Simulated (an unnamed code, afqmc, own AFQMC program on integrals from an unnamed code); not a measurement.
# Timings for Si4NH9Cl2: PBE, CCSD(T) and more

Si4NH9Cl2 has 16 atoms, and is taken here as neutral and with spin multiplicity 1. A run at the CCSD(T)/def2-TZVPP level (409 basis functions) needed 14 s in the unnamed code, on one NVIDIA H100 GPU and 1 thread of an AMD EPYC 7R13 (Zen 3).

Neighbour distances: Si–Cl 2.07 to 2.08 Å, Si–Si 2.35 Å, Si–N 1.74 to 1.78 Å, Si–H 1.49 to 1.50 Å. Single points, run with the unnamed code. Each run used one NVIDIA H100 GPU and 1 thread of an AMD EPYC 7R13 (Zen 3).

| Method | Basis | Energy (hartree) | Correlation energy (hartree) | Wall time | Notes |
| --- | --- | --- | --- | --- | --- |
| PBE | def2-TZVP (307 functions) | −2137.73410 | – | 3.0 s | unrestricted |
| r²SCAN | def2-TZVP (307 functions) | −2138.60264 | – | 4.1 s | unrestricted |
| HF | def2-SVP (167 functions) | −2133.90149 | – | 1.4 s | unrestricted |
| B3LYP | def2-TZVP (307 functions) | −2138.91392 | – | 3.0 s | unrestricted |
| PBE0 | def2-TZVP (307 functions) | −2137.93734 | – | 3.2 s | unrestricted |
| ωB97M-V | def2-TZVP (307 functions) | −2138.63817 | – | 6.5 s | unrestricted |
| B2PLYP | def2-TZVP (307 functions) | −2137.99807 | – | 4.2 s | 31 frozen orbitals; unrestricted |
| MP2 | def2-QZVPP (747 functions) | −2135.94080 | −1.17346 | 6.0 s | 31 frozen orbitals |
| CCSD(T) | def2-TZVPP (409 functions) | −2135.93324 | −1.23064 | 14 s | 31 frozen orbitals |

No ratio to PBE/def2-TZVP is drawn for the higher levels, because of different settings or searches for a lower state.

The geometry is the same as above. Single point, run with afqmc (an in-house AFQMC program). Settings: def2-SVP (167 functions); 44 correlated electrons; integrals made beforehand. AFQMC/HF (phaseless, with the HF trial state; statistical error 1.99 millihartree) result: energy −2134.85871 hartree.

The CCSD(T)/def2-TZVPP run was launched with `dft run in.yaml --threads 1 --pin off --events-out ev --progress --plain --max-ram 16896MiB --backend cuda --devices 0, --max-vram 18GiB`.

Times are wall-clock times, each measured once on a shared host, where other jobs can slow it. Other jobs may have used the GPU too. The unnamed code was a development build of December 2026, and later builds may differ in speed. Unless noted, its times include a search for a lower state from other starts. Results belong to these settings; their convergence is not shown here.
